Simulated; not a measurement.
# Timings for C63S: PBEsol and HSE06

The system is a supercell of composition C63S with a charge of +1 per cell. A run at the HSE06 level (64 atoms, 1×1×1 shifted k mesh) took 44 s, on one NVIDIA H100 GPU and 2 threads of an AMD EPYC 7R13 (Zen 3). Every run below took under a minute.

Cell: 64 atoms, edges of 7.108 Å, angles of 90°, 5.61 Å³ per atom. Single point with forces, populations and analysis of states, computed with an electronic-structure code. Settings: plane waves to 420 eV with PAW; a 1×1×1 shifted k mesh; spin-polarised; symmetry off. HSE06 took 44 s on one NVIDIA H100 GPU and 2 threads of an AMD EPYC 7R13 (Zen 3). Result: largest force 0.326 eV/Å.

At one k point in this cell, the results of HSE06 may be off.

Starting cell: 64 atoms, edges of 7.108 Å, angles of 90°, 5.61 Å³ per atom. Its atoms' positions may differ from those above. Relaxation of the atoms, computed with an electronic-structure code. Further output: populations. Settings: plane waves to 420 eV with PAW; a 1×1×1 shifted k mesh; spin-polarised; symmetry off. PBEsol took 30 s on one NVIDIA H100 GPU and 2 threads of an AMD EPYC 7R13 (Zen 3). Result: gap 0.79 eV, net moment 1.00 μB.

The HSE06 run was launched with `dft run in.yaml --threads 2 --pin off --max-ram 30400MiB --runs-dir r --events-out ev --progress --plain --backend cuda --devices 0, --max-vram 18GiB`.

Times are wall-clock times, each measured once on a shared host, where other jobs can slow it. Other jobs may have used the GPU too. The program was a development build of December 2026, and later builds may differ in speed. With spin, its times can include a search for a lower state. Gaps lie between the cell's highest filled and lowest empty level on the k mesh. The 1×1×1 mesh is coarse, and a denser one would cost more. The results hold for the settings shown, and need not be converged.
